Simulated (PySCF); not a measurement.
# How long does TPSSh take for C15H15Yb?

C15H15Yb has 31 atoms, and is taken here as neutral and with spin multiplicity 1. A run at the TPSSh level (318 basis functions) needed 66 s in PySCF, on 8 threads of an Arm Neoverse V1, building on an earlier run.

Neighbour distances: Yb–C 2.65 to 2.71 Å, C–C 1.42 Å, C–H 1.09 Å. Single points with forces, run with PySCF 2.14.0. Settings: Yb lcecp-1-SVP with ECP59, C def2-SVP, H def2-SVP (318 functions); density fitting; 13 f electrons in the core, outside the multiplicity; started from an earlier run. Each run used 8 threads of an Arm Neoverse V1.
- BP86: 34 s; energy −619.73357 hartree, HOMO–LUMO gap 2.54 eV
- M06-L: 58 s; energy −619.64270 hartree, HOMO–LUMO gap 3.06 eV
- TPSSh: 66 s; energy −619.76548 hartree, HOMO–LUMO gap 3.44 eV
- ωB97X: 58 s; energy −619.54905 hartree, HOMO–LUMO gap 8.14 eV

No ratio to BP86 is drawn for M06-L, TPSSh or ωB97X, because of a start from an earlier run.

The TPSSh run was launched with `OMP_NUM_THREADS=8 python run.py`.

Each time is the wall time of a single run on a shared host, where other jobs can slow it. The results hold for the settings shown, and need not be converged.
